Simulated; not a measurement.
# BNH6O3 at 2 levels of theory: results, times and hardware

BNH6O3 has 11 atoms, and is taken here as neutral and with spin multiplicity 1. A run at the r²SCAN-D4/def2-SVP level (100 basis functions) finished in 1.4 s, on 2 threads of an Arm Neoverse V2. Every run below took under ten seconds.

Neighbour distances include: N–O 1.41 to 1.43 Å, B–O 1.39 Å, O–H 0.96 to 0.97 Å, N–H 1.03 Å. No bond of normal length joins BNH4O2 and H2O, which come within 1.88 Å. Single points, run with an electronic-structure code. Each one ran with 2 threads of an Arm Neoverse V2.

| Method | Basis | Energy (hartree) | HOMO–LUMO gap (eV) | Wall time | Notes |
| --- | --- | --- | --- | --- | --- |
| r²SCAN-D4 | def2-SVP (100 functions) | −308.40391 | 5.81 | 1.4 s | no search from other starts |
| HF | STO-3G (31 functions) | −303.08398 | – | 0.10 s |  |

No ratio is drawn from the two times, since the runs differ in settings.

The r²SCAN-D4/def2-SVP run was launched with `dft run input.yaml --threads 2 --pin off --max-ram 5220MiB --events-out events.jsonl --progress --plain --runs-dir runs`.

Each time is the wall time of a single run on a host shared with other jobs, which makes it rough. The times of the program are those of a development build of December 2026. Unless noted, its times include a search for a lower state from other starts. Results belong to these settings; their convergence is not shown here.
